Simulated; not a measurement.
# Timings for C3H5ClO: BLYP, CCSD(T) and more

C3H5ClO (SMILES CC1(Cl)CO1) has 10 atoms, and is taken here as neutral and with spin multiplicity 1. A run at the CCSD(T)/def2-TZVPP level (236 basis functions) needed 2.0 min, on 4 threads of an Arm Neoverse V1.

Neighbour distances: C–Cl 1.77 Å, C–O 1.39 to 1.43 Å, C–C 1.46 to 1.49 Å, C–H 1.09 Å. Single points, run with an electronic-structure code. Hardware for each run: 4 threads of an Arm Neoverse V1.

| Method | Basis | Energy (hartree) | Correlation energy (hartree) | HOMO–LUMO gap (eV) | Dipole (D) | Wall time | Notes |
| --- | --- | --- | --- | --- | --- | --- | --- |
| BLYP-D4 | def2-TZVPP (236 functions) | −652.74565 | – | 6.45 | – | 1.9 s |  |
| revPBE-D4 | def2-TZVPP (236 functions) | −652.69023 | – | 6.51 | – | 1.8 s |  |
| B97M-V | def2-TZVPP (236 functions) | −652.66769 | – | 7.29 | – | 8.5 s |  |
| r²SCAN-D4 | def2-TZVPP (236 functions) | −652.66926 | – | 7.10 | 2.36 | 4.7 s | also forces |
| BHLYP-D4 | def2-TZVPP (236 functions) | −652.69524 | – | 11.56 | – | 2.7 s |  |
| HSE06-D4 | def2-TZVPP (236 functions) | −652.42073 | – | 8.32 | – | 2.9 s |  |
| PBE0-D4 | def2-TZVPP (236 functions) | −652.43919 | – | 9.12 | – | 2.5 s |  |
| PBE-QIDH | def2-TZVPP (236 functions) | −652.32015 | – | – | – | 5.0 s | 9 frozen orbitals |
| MP2 | def2-QZVPP (448 functions) | −651.94183 | −0.99979 | – | – | 19 s | 9 frozen orbitals |
| RPA@PBE | def2-TZVPP (236 functions) | −652.35636 | −1.49056 | – | – | 4.6 s | 9 frozen orbitals |
| CCSD(T) | def2-TZVPP (236 functions) | −651.92858 | −1.00811 | – | – | 2.0 min | 9 frozen orbitals |

With matching settings and hardware, PBE-QIDH/def2-TZVPP took about 2.7 times as long as BLYP-D4/def2-TZVPP, RPA@PBE/def2-TZVPP about 2.5 times and CCSD(T)/def2-TZVPP about 64 times. No ratio to BLYP-D4/def2-TZVPP is drawn for r²SCAN-D4/def2-TZVPP or MP2/def2-QZVPP, since the runs differ in settings.

The CCSD(T)/def2-TZVPP run was launched with `dft run in.yaml --threads 4 --pin off --events-out ev --progress --plain --max-ram 10444MiB`.

Each time is the wall time of a single run on a host shared with other jobs, which makes it rough. The times of the program are those of a development build of December 2026. Unless noted, its times include a search for a lower state from other starts. Results belong to these settings; their convergence is not shown here.
